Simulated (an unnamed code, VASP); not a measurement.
# Mg31S32 at 2 levels of theory: results, times and hardware

The system is a supercell of composition Mg31S32 with a charge of −2 per cell. A run at the HSE06 level (63 atoms, 1×1×1 shifted k mesh) finished in 14 s in the unnamed code, on one NVIDIA GB200 GPU and 8 threads of an Arm Neoverse V2.

Cell: 63 atoms, edges of 10.364 Å, angles of 90°, 17.67 Å³ per atom. Single point with forces, populations and analysis of states, computed with the unnamed code. Settings: plane waves to 420 eV with PAW; a 1×1×1 shifted k mesh; no spin polarisation; symmetry off. HSE06 took 14 s on one NVIDIA GB200 GPU and 8 threads of an Arm Neoverse V2. Result: gap 4.41 eV, largest force 0.035 eV/Å.

The cell is the same as above. Single point with forces, stress and fields on a grid, run with VASP 6.6.1. Settings: plane waves to 520 eV with PAW (Mg, S); a 1×1×1 shifted k mesh; no spin polarisation; symmetry off. PBEsol result: largest force 0.017 eV/Å.

The HSE06 run was launched with `dft run in.yaml --threads 8 --pin off --max-ram 118750MiB --runs-dir r --events-out ev --progress --plain --backend cuda --devices 0, --max-vram 170GiB`.

Times are wall-clock times, each measured once on a host shared with other jobs, which makes it rough. Other jobs may have used the GPU too. The unnamed code was a development build of December 2026, and later builds may differ in speed. Gaps lie between the cell's highest filled and lowest empty level on the k mesh. The results hold for the settings shown, and need not be converged.
